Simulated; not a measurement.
# What r²SCAN and CCSD(T) cost for GaPH3F3

GaPH3F3 (SMILES [F][GaH2-][PH+](F)F) has 8 atoms, and is taken here as neutral and with spin multiplicity 1. A run at the CCSD(T)/def2-SVP level (107 basis functions) finished in 5.7 s, on 2 threads of an AMD EPYC 9R45 (Zen 5).

Neighbour distances include: Ga–P 2.49 Å, Ga–F 1.84 Å, P–F 1.59 to 1.60 Å, Ga–H 1.56 Å. Single points, computed with an electronic-structure code. Hardware for each run: 2 threads of an AMD EPYC 9R45 (Zen 5).
- MP2 (def2-TZVPP, 225 functions; 17 frozen orbitals): 2.6 s; energy −2565.43083 hartree, correlation energy −1.14690 hartree
- CCSD(T) (def2-SVP, 107 functions; 17 frozen orbitals): 5.7 s; energy −2564.44907 hartree, correlation energy −0.93735 hartree

No cost ratio is given, since the runs differ in settings.

Another geometry was used too. Neighbour distances include: Ga–P 2.68 Å, Ga–F 1.74 Å, P–F 1.60 Å, Ga–H 1.54 Å. Single point, computed with an electronic-structure code. Settings: def2-SVP (107 functions); no search from other starts. r²SCAN-D4 took 0.84 s on 2 threads of an AMD EPYC 9R45 (Zen 5). Result: energy −2566.83905 hartree, HOMO–LUMO gap 4.42 eV.

The CCSD(T)/def2-SVP run was launched with `dft run input.yaml --threads 2 --pin off --max-ram 5220MiB --events-out events.jsonl --progress --plain --runs-dir runs`.

Each time is the wall time of a single run on a shared host, where other jobs can slow it. The times of the program are those of a development build of December 2026. Unless noted, its times include a search for a lower state from other starts. Results belong to these settings; their convergence is not shown here.
